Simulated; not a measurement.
How long does HSE06 take for MnIn31P32?

The system is a supercell of composition MnIn31P32 with a charge of +1 per cell. A run at the HSE06 level (64 atoms, 1×1×1 shifted k mesh) took 58 s, on one NVIDIA GB200 GPU and 8 threads of an Arm Neoverse V2. Every run below took under a minute.

Cell: 64 atoms, edges of 11.756 Å, angles of 90°, 25.39 Å³ per atom. Single point with forces, populations and analysis of states, computed with an electronic-structure code. Settings: plane waves to 420 eV with PAW; a 1×1×1 shifted k mesh; spin-polarised; symmetry off. HSE06 took 58 s on one NVIDIA GB200 GPU and 8 threads of an Arm Neoverse V2. Result: largest force 1.044 eV/Å.

At one k point in this cell, the results of HSE06 may be off. The forces show that the atoms are well away from equilibrium.

Starting cell: 64 atoms, edges of 11.756 Å, angles of 90°, 25.39 Å³ per atom. Its atoms' positions may differ from those above. Relaxation of the atoms, run with an electronic-structure code. Further output: populations. Settings: plane waves to 420 eV with PAW; a 1×1×1 shifted k mesh; spin-polarised; symmetry off. PBEsol took 8.0 s on one NVIDIA GB200 GPU and 8 threads of an Arm Neoverse V2. Result: gap 0.46 eV, net moment 3.00 μB.

The HSE06 run was launched with:
    dft run in.yaml --threads 8 --pin off --max-ram 118750MiB --runs-dir r --events-out ev --progress --plain --backend cuda --devices 0, --max-vram 170GiB

Times are wall-clock times, each measured once on a shared host, where other jobs can slow it. Other jobs may have used the GPU too. The program was a development build of December 2026, and later builds may differ in speed. With spin, its times can include a search for a lower state. Gaps lie between the cell's highest filled and lowest empty level on the k mesh. Results belong to these settings; their convergence is not shown here.
